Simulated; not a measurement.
# What HF and PBE0 cost for C3H11HfN

C3H11HfN has 16 atoms, and is taken here with a charge of +1 and with spin multiplicity 2. A run at the PBE0/def2-SVPD level (203 basis functions) needed 26 s, on 2 threads of an Intel Xeon 6975P-C (Granite Rapids).

Neighbour distances: Hf–N 2.03 Å, Hf–C 2.22 Å, N–H 1.02 Å, C–H 1.11 Å. Single point, run with an electronic-structure code. Settings: def2-SVPD (203 functions); unrestricted; core potential. PBE0 took 26 s on 2 threads of an Intel Xeon 6975P-C (Granite Rapids). Result: energy −223.06034 hartree.

Another geometry was used too. Neighbour distances: Hf–N 2.03 Å, Hf–C 2.22 to 2.23 Å, N–H 1.01 Å, C–H 1.10 Å. Single point, computed with an electronic-structure code. Settings: def2-SVPD (203 functions); restricted open-shell; no search from other starts; core potential. HF took 0.55 s on 4 threads of an AMD EPYC 9R45 (Zen 5). Result: energy −221.51832 hartree.

The PBE0 run was launched with `dft run input.yaml --threads 2 --pin off --max-ram 6090MiB --events-out events.jsonl --progress --plain --runs-dir runs`.

Times are wall-clock times, each measured once on a host shared with other jobs, which makes it rough. The program was a development build of December 2026, and later builds may differ in speed. Unless noted, its times include a search for a lower state from other starts. The results hold for the settings shown, and need not be converged.
